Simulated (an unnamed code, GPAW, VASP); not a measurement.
# The cost of calculations on PbSe

The system is a crystal of composition PbSe. A run at the G₀W₀@PBE level (2 atoms, 4×4×4 k mesh) finished in 2.1 min in VASP, with 4 MPI ranks on an AMD EPYC 9R45 (Zen 5).

Cell: 2 atoms, space group Fm-3m, edges of 4.328 Å, angles of 60°, 28.67 Å³ per atom. Single points, run with VASP 6.6.1. Settings: no spin polarisation.

| Method | Basis | k mesh | Gap (eV) | Pressure (GPa) | Wall time | Hardware | Notes |
| --- | --- | --- | --- | --- | --- | --- | --- |
| PBE | PAW (Pb_d, Se), 520 eV | 4×4×4 | 0.29 | 2.4 | 14 s | 1 MPI rank, Intel Xeon Platinum 8259CL (Cascade Lake) |  |
| r²SCAN | PAW (Pb_d, Se), 520 eV | 4×4×4 | 0.58 | 1.6 | 28 s | 1 MPI rank, Intel Xeon Platinum 8488C (Sapphire Rapids) |  |
| HF | PAW (Pb_d, Se), 520 eV | 4×4×4 | 5.33 | 7.0 | 18 min | 1 MPI rank, AMD EPYC 7R13 (Zen 3) |  |
| HSE06 | PAW (Pb_d, Se), 520 eV | 4×4×4 | 0.72 | 1.2 | 22 min | 1 MPI rank, AMD EPYC 9R45 (Zen 5) | PRECFOCK = Fast; also bands on a path |
| PBE0 | PAW (Pb_d, Se), 520 eV | 4×4×4 | 1.36 | 1.1 | 25 min | 1 MPI rank, Intel Xeon Platinum 8259CL (Cascade Lake) |  |
| PBE0 | PAW (Pb_d, Se), 520 eV | 4×4×4 | 1.36 | 1.1 | 4.5 min | 1 × NVIDIA H100 + 1 MPI rank, AMD EPYC 7R13 (Zen 3) | also fields on a grid |
| PBE0 | PAW (Pb_d, Se), 520 eV | 6×6×6 | 1.28 | 1.2 | 57 min | 1 MPI rank, Intel Xeon 6975P-C (Granite Rapids) | also fields on a grid |
| r²SCANh | PAW (Pb_d, Se), 520 eV | 4×4×4 | 0.97 | 1.3 | 30 min | 1 MPI rank, Intel Xeon Platinum 8259CL (Cascade Lake) |  |
| G₀W₀@PBE | PAW (Pb_d_GW, Se_GW), 250 eV | 4×4×4 | 0.64 | – | 2.1 min | 4 MPI ranks, AMD EPYC 9R45 (Zen 5) | 304 bands; screening to 200 eV; PRECFOCK = Fast |

With matching settings and hardware, PBE0 (CPU, 4×4×4 mesh) took about 110 times as long as PBE. No ratio to PBE is drawn for some of the others, since the runs differ in hardware or settings. The gap is 0.43 eV wider with HSE06 than with PBE. The 0.64 eV of G₀W₀@PBE is a quasiparticle gap; its starting point has 0.28 eV. The times of r²SCAN, HF, HSE06, PBE0 (CPU, 4×4×4 mesh), PBE0 (GPU), PBE0 (CPU, 6×6×6 mesh) and r²SCANh include a first step with PBE, which took 7.3 s, 7.1 s, 5.0 s, 14 s, 17 s, 7.4 s and 12 s. Of the 2.1 min for G₀W₀@PBE, the GW step itself took 2.0 min.

The starting cell is the same as above. Relaxations of cell and atoms, run with the unnamed code. Settings: no spin polarisation.

| Method | Basis | k mesh | Relaxed volume (Å³/atom) | Gap (eV) | Hardware | Notes |
| --- | --- | --- | --- | --- | --- | --- |
| PBE-D4 | PAW, 420 eV | 8×8×8 | 28.84 | 0.31 | 2 threads, Arm Neoverse V1 |  |
| r²SCAN | PAW, 500 eV | 8×8×8 | 29.49 | 0.67 | 2 threads, Arm Neoverse V1 | also fields on a grid |
| HF | PAW, 420 eV | 4×4×4 | 32.87 | 5.68 | 2 threads, Intel Xeon Platinum 8488C (Sapphire Rapids) |  |
| HSE06 | PAW, 420 eV | 4×4×4 | 29.42 | 0.79 | 2 threads, Arm Neoverse V1 |  |

No ratio to PBE-D4 is drawn for r²SCAN or HSE06, since the runs differ in settings.

The cell is the same as at the start above. Single points, computed with the unnamed code. Settings: plane waves to 420 eV with PAW; a 4×4×4 k mesh; no spin polarisation.

| Method | Gap (eV) | Pressure (GPa) | Hardware | Notes |
| --- | --- | --- | --- | --- |
| PBE | 0.29 | 2.4 | 1 thread, Intel Xeon 6975P-C (Granite Rapids) | also forces and stress |
| G₀W₀@PBE | 0.43 | – | 1 × NVIDIA H100 + 2 threads, AMD EPYC 7R13 (Zen 3) | 171 empty bands; screening to 120 eV; contour deformation |

The 0.43 eV of G₀W₀@PBE is a quasiparticle gap; its starting point has 0.29 eV.

The cell is the same as above. Single points, run with GPAW 26.7.0. Settings: no spin polarisation.

| Method | Basis | k mesh | Gap (eV) | Pressure (GPa) | Hardware | Notes |
| --- | --- | --- | --- | --- | --- | --- |
| PBE | PAW, 500 eV | 6×6×6 | 0.24 | – | 1 thread, Arm Neoverse V1 | also stress |
| SCAN | PAW, 600 eV | 8×8×8 | 0.49 | 0.8 | 1 thread, Intel Xeon Platinum 8559C (Emerald Rapids) | also stress |
| G₀W₀@PBEsol | PAW, 400 eV | 4×4×4 | 0.43 | – | 1 thread, Arm Neoverse V1 | screening to 100 eV, extrapolated; plasmon pole |

No ratio to PBE is drawn for SCAN or G₀W₀@PBEsol, since the runs differ in hardware or settings. The 0.43 eV of G₀W₀@PBEsol is a quasiparticle gap; its starting point has 0.16 eV.

Each step of the G₀W₀@PBE (VASP) run was launched with `mpirun -np 4 vasp_std > vasp.out`.

Each time is the wall time of a single run on a host shared with other jobs, which makes it rough. Other jobs may have used the GPU too. Gaps are read on the k mesh, which can miss the band edges. The results hold for the settings shown, and need not be converged.
